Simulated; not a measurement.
# The cost of calculations on Al24N23Te

The system is a supercell of composition Al24N23Te. A run at the r²SCAN level (48 atoms, 3×4×2 k mesh) needed 4.2 min, on 4 threads of an Arm Neoverse V2. Every run below took under ten minutes.

Starting cell: 48 atoms, edges of 9.339, 6.226 and 9.962 Å, angles of 90°, 90° and 120°, 10.45 Å³ per atom. Relaxation of the atoms, run with an electronic-structure code. Further output: populations and field gradients. Settings: plane waves to 420 eV with PAW; a 3×4×2 k mesh; spin-polarised. PBE took 7.9 min on 4 threads of an Arm Neoverse V2. Result: gap 0.61 eV, net moment 1.00 μB.

Cell: 48 atoms, edges of 9.339, 6.226 and 9.962 Å, angles of 90°, 90° and 120°, 10.45 Å³ per atom. Its atoms' positions may differ from those above. Single point with forces, stress, populations and field gradients, computed with an electronic-structure code. Settings: plane waves to 500 eV with PAW; a 3×4×2 k mesh; spin-polarised. r²SCAN took 4.2 min on 4 threads of an Arm Neoverse V2. Result: gap 1.27 eV, pressure 9.3 GPa, largest force 0.133 eV/Å, net moment 1.00 μB.

The r²SCAN run was launched with `dft run input.yaml --threads 4 --pin off --max-ram 8192MiB --backend cpu --events-out ev --progress --plain --runs-dir out`.

Each time is the wall time of a single run on a host shared with other jobs, which makes it rough. The times of the program are those of a development build of December 2026. With spin, its times can include a search for a lower state. Gaps lie between the cell's highest filled and lowest empty level on the k mesh. Some runs may not have reached the lowest state. The results hold for the settings shown, and need not be converged.
